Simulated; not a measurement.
# RuNH3O4: results and run times by method

RuNH3O4 has 9 atoms, and is taken here as neutral and with spin multiplicity 3, which need not be its ground state. A run at the PBE0-D4/def2-TZVP level (213 basis functions) needed 20 s, on 4 threads of an Arm Neoverse V1. Every run below took under a minute.

Neighbour distances: Ru–O 1.70 to 1.71 Å, Ru–N 2.52 Å, N–H 1.03 Å. Single points, computed with an electronic-structure code. Settings: def2-TZVP (213 functions); unrestricted; no search from other starts; core potential. Hardware for each run: 4 threads of an Arm Neoverse V1.
- PBE-D4 (started from an earlier run): 12 s; energy −452.12717 hartree
- r²SCAN-D4 (started from an earlier run): 11 s; energy −452.31387 hartree
- PBE0-D4: 20 s; energy −451.99030 hartree

No ratio to PBE-D4 is drawn for r²SCAN-D4 or PBE0-D4, because of different settings or a start from an earlier run.

The PBE0-D4 run was launched with `dft run in.yaml --threads 4 --pin off --events-out ev --progress --plain --max-ram 4787MiB`.

Times are wall-clock times, each measured once on a shared host, where other jobs can slow it. The program was a development build of December 2026, and later builds may differ in speed. The results hold for the settings shown, and need not be converged.
